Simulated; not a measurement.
# How long does r²SCAN take for C3HAlNa?

C3HAlNa (SMILES [C]1=[C]2[Na-][C+]2[AlH]1) has 6 atoms, and is taken here as neutral and with spin multiplicity 2. A run at the r²SCAN-D4/def2-SVP level (80 basis functions) finished in 3.6 s, on 1 thread of an Intel Xeon 6975P-C (Granite Rapids). Every run below took under ten seconds.

Neighbour distances: Al–C 1.96 to 1.98 Å, Na–C 2.16 to 2.37 Å, C–C 1.36 to 1.38 Å, Al–H 1.59 Å. Single points, computed with an electronic-structure code. Settings: unrestricted. Hardware for each run: 1 thread of an Intel Xeon 6975P-C (Granite Rapids).

| Method | Basis | Energy (hartree) | Wall time | Notes |
| --- | --- | --- | --- | --- |
| r²SCAN-D4 | def2-SVP (80 functions) | −519.06478 | 3.6 s | no search from other starts |
| HF | STO-3G (34 functions) | −511.36697 | 0.56 s |  |

No cost ratio is given, since the runs differ in settings. ⟨S²⟩ of the unrestricted determinant reaches 1.48, against 0.75 for a pure spin state.

The r²SCAN-D4/def2-SVP run was launched with `dft run input.yaml --threads 1 --pin off --max-ram 2610MiB --events-out events.jsonl --progress --plain --runs-dir runs`.

Times are wall-clock times, each measured once on a shared host, where other jobs can slow it. The program was a development build of December 2026, and later builds may differ in speed. Unless noted, its times include a search for a lower state from other starts. The results hold for the settings shown, and need not be converged.
